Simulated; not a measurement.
How long does CCSD(T) take for CH8InNSi2?

CH8InNSi2 (SMILES [CH2]1[SiH2][SiH2][NH][InH]1) has 13 atoms, and is taken here as neutral and with spin multiplicity 1. A run at the CCSD(T)/def2-TZVPP level (308 basis functions) took 9.0 s, on one NVIDIA H100 GPU and 2 threads of an AMD EPYC 7R13 (Zen 3). Every run below took under ten seconds.

Neighbour distances include: In–N 2.05 Å, In–C 2.15 Å, Si–Si 2.36 Å, Si–N 1.72 Å. Single points, run with an electronic-structure code. Settings: core potential. Each run used one NVIDIA H100 GPU and 2 threads of an AMD EPYC 7R13 (Zen 3).

Method     Basis                       Energy (hartree)  Correlation energy (hartree)  HOMO–LUMO gap (eV)  Dipole (D)  Wall time  Notes
PBE-D4     def2-TZVPP (308 functions)  −866.45621        –                             3.87                2.12        6.5 s      also forces
r²SCAN-D4  def2-TZVPP (308 functions)  −866.83978        –                             4.37                2.22        6.5 s      also forces
PBE0-D4    def2-TZVPP (308 functions)  −866.52535        –                             5.77                –           5.5 s
ωB97M-V    def2-TZVPP (308 functions)  −866.72580        –                             9.35                2.31        9.5 s      also forces
ωB97X-V    def2-TZVPP (308 functions)  −866.73672        –                             9.81                –           4.6 s
B2PLYP     def2-TZVPP (308 functions)  −866.33144        –                             –                   –           6.0 s      16 frozen orbitals
MP2        def2-QZVPP (576 functions)  −865.31243        −1.15783                      –                   –           6.0 s      16 frozen orbitals
CCSD(T)    def2-TZVPP (308 functions)  −865.13860        −1.00803                      –                   –           9.0 s      16 frozen orbitals

No ratio to PBE-D4/def2-TZVPP is drawn for the higher levels, because of different settings or a GPU on a shared host. A busy host probably lengthened the runs of PBE-D4/def2-TZVPP, r²SCAN-D4/def2-TZVPP and PBE0-D4/def2-TZVPP.

The CCSD(T)/def2-TZVPP run was launched with:
    dft run in.yaml --threads 2 --pin off --events-out ev --progress --plain --max-ram 32768MiB --backend cuda --devices 0, --max-vram 18GiB

Each time is the wall time of a single run on a host shared with other jobs, which makes it rough. Other jobs may have used the GPU too. The times of the program are those of a development build of December 2026. Unless noted, its times include a search for a lower state from other starts. The results hold for the settings shown, and need not be converged.
